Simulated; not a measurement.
# What r²SCAN and CCSD(T) cost for CFNaSi

CFNaSi (SMILES F[Si]1=[C+][Na-]1) has 4 atoms, and is taken here as neutral and with spin multiplicity 1. A run at the CCSD(T)/def2-TZVPP level (136 basis functions) finished in 72 s, on 1 thread of an Intel Xeon at 2.5 GHz (Skylake/Cascade Lake). Every run below took under five minutes.

Neighbour distances: Na–Si 3.11 Å, Si–F 1.64 Å, Si–C 1.69 Å, Na–C 2.27 Å. Single points, computed with an electronic-structure code. Each run used 1 thread of an Intel Xeon at 2.5 GHz (Skylake/Cascade Lake).

| Method | Basis | Energy (hartree) | Correlation energy (hartree) | HOMO–LUMO gap (eV) | Dipole (D) | Wall time | Notes |
| --- | --- | --- | --- | --- | --- | --- | --- |
| PBE0 | def2-TZVPD (155 functions) | −589.33722 | – | 3.23 | 7.40 | 11 s | also forces |
| CCSD(T) | def2-TZVPP (136 functions) | −588.78615 | −0.73952 | – | – | 72 s | 8 frozen orbitals |

No cost ratio is given, since the runs differ in settings.

Another geometry was used too. Neighbour distances: Na–Si 3.00 Å, Si–F 1.63 Å, Si–C 1.70 Å, Na–C 2.31 Å. Single point, run with an electronic-structure code. Settings: def2-SVP (61 functions); no search from other starts. r²SCAN-D4 took 3.6 s on 1 thread of an Intel Xeon at 2.5 GHz (Skylake/Cascade Lake). Result: energy −589.25110 hartree.

The CCSD(T)/def2-TZVPP run was launched with `dft run input.yaml --threads 1 --pin off --max-ram 2610MiB --events-out events.jsonl --progress --plain --runs-dir runs`.

Times are wall-clock times, each measured once on a shared host, where other jobs can slow it. The times of the program are those of a development build of December 2026. Unless noted, its times include a search for a lower state from other starts. Results belong to these settings; their convergence is not shown here.
